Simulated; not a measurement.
# The cost of calculations on CH3BCl2Ge

CH3BCl2Ge has 8 atoms, and is taken here as neutral and with spin multiplicity 1. A run at the r²SCAN-D4/def2-SVP level (111 basis functions) needed 2.1 s, on 2 threads of an Intel Xeon Platinum 8259CL (Cascade Lake). Every run below took under ten seconds.

Neighbour distances include: Ge–Cl 2.31 to 2.37 Å, Ge–C 2.00 Å, C–Cl 1.84 Å, B–Cl 2.02 Å. Single points, computed with an electronic-structure code. Hardware for each run: 2 threads of an Intel Xeon Platinum 8259CL (Cascade Lake).
- r²SCAN-D4 (def2-SVP, 111 functions; no search from other starts): 2.1 s; energy −3061.46622 hartree, HOMO–LUMO gap 3.85 eV
- HF (STO-3G, 49 functions): 0.38 s; energy −3024.45742 hartree

No cost ratio is given, since the runs differ in settings.

The r²SCAN-D4/def2-SVP run was launched with `dft run input.yaml --threads 2 --pin off --max-ram 4350MiB --events-out events.jsonl --progress --plain --runs-dir runs`.

Each time is the wall time of a single run on a shared host, where other jobs can slow it. The times of the program are those of a development build of December 2026. Unless noted, its times include a search for a lower state from other starts. The results hold for the settings shown, and need not be converged.
